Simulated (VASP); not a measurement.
YbNb2: results and run times by method

The system is a crystal of composition YbNb2. A run at the r²SCAN level (6 atoms, 5×5×5 k mesh) took 26 min in VASP, with 1 MPI rank on an Intel Xeon.

Cell: 6 atoms, space group Fd-3m, edges of 5.737 Å, angles of 60°, 22.25 Å³ per atom. Single point, run with VASP 6.6.1. Settings: plane waves to 600 eV with PAW (Nb_sv, Yb); a 5×5×5 k mesh; no spin polarisation. PBE took 7.4 min with 1 MPI rank on an AMD EPYC (Zen 5). Result: no gap, pressure 0.8 GPa.

Another cell: 6 atoms, space group Fd-3m, edges of 5.491 Å, angles of 60°, 19.51 Å³ per atom. Single point with fields on a grid, computed with VASP 6.6.1. Settings: plane waves to 800 eV with PAW (Nb_sv, Yb); a 5×5×5 k mesh; no spin polarisation. r²SCAN took 26 min with 1 MPI rank on an Intel Xeon. Result: no gap, pressure 14.2 GPa.

The time of r²SCAN includes a first step with PBE, which took 9.2 min.

Each step of the r²SCAN run was launched with:
    mpirun -np 1 vasp_std > vasp.out

Each time is the wall time of a single run on a shared host, where other jobs can slow it. The results hold for the settings shown, and need not be converged.
